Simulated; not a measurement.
# How long does r²SCAN take for C5H7BF2S?

C5H7BF2S (SMILES CSC1=C(B(F)F)CC1) has 16 atoms, and is taken here as neutral and with spin multiplicity 1. A run at the r²SCAN-D4/def2-SVP level (165 basis functions) took 3.3 s, on 2 threads of an Intel Xeon at 2.7 GHz. Every run below took under ten seconds.

Neighbour distances include: C–S 1.72 to 1.81 Å, B–F 1.33 Å, C–C 1.37 to 1.54 Å, B–C 1.52 Å. Single points, computed with an electronic-structure code. Each one ran with 2 threads of an Intel Xeon at 2.7 GHz.

| Method | Basis | Energy (hartree) | Wall time | Notes |
| --- | --- | --- | --- | --- |
| r²SCAN-D4 | def2-SVP (165 functions) | −816.88292 | 3.3 s | no search from other starts |
| HF | STO-3G (56 functions) | −804.82350 | 0.55 s |  |

No cost ratio is given, since the runs differ in settings.

The r²SCAN-D4/def2-SVP run was launched with `dft run input.yaml --threads 2 --pin off --max-ram 5220MiB --events-out events.jsonl --progress --plain --runs-dir runs`.

Each time is the wall time of a single run on a host shared with other jobs, which makes it rough. The times of the program are those of a development build of December 2026. Unless noted, its times include a search for a lower state from other starts. The results hold for the settings shown, and need not be converged.
